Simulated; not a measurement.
# The cost of calculations on NbAl31O48

The system is a supercell of composition NbAl31O48 with a charge of +1 per cell. A run at the HSE06 level (80 atoms, 1×1×1 k mesh) needed 47 s, on one NVIDIA H100 GPU and 4 threads of an AMD EPYC 7R13 (Zen 3), building on an earlier run. Every run below took under a minute.

Cell: 80 atoms, edges of 10.361 Å, angles of 55.3°, 8.76 Å³ per atom. Single points with forces, computed with an electronic-structure code. Settings: a 1×1×1 k mesh; spin-polarised; total moment held. Each run used one NVIDIA H100 GPU and 4 threads of an AMD EPYC 7R13 (Zen 3).

| Method | Basis | Gap (eV) | Largest force (eV/Å) | Net moment (μB) | Wall time | Notes |
| --- | --- | --- | --- | --- | --- | --- |
| PBE | PAW (an earlier set), 420 eV | 0.35 | 0.030 | 1.00 | 4.5 s | started from an earlier run |
| r²SCAN | PAW (an earlier set), 500 eV | 0.83 | 0.103 | 1.00 | 9.3 s |  |
| HSE06 | PAW (an earlier set), 420 eV | 2.21 | 0.205 | 1.00 | 47 s | started from an earlier run; also populations, field gradients and analysis of states |

No ratio to PBE is drawn for r²SCAN or HSE06, since the runs differ in settings. The gap is 1.86 eV wider with HSE06 than with PBE.

Times are wall-clock times, each measured once on a shared host, where other jobs can slow it. Other jobs may have used the GPU too. The program was a development build of December 2026, and later builds may differ in speed. With spin, its times can include a search for a lower state. Gaps lie between the cell's highest filled and lowest empty level on the k mesh. The 1×1×1 mesh is coarse, and a denser one would cost more. The results hold for the settings shown, and need not be converged.
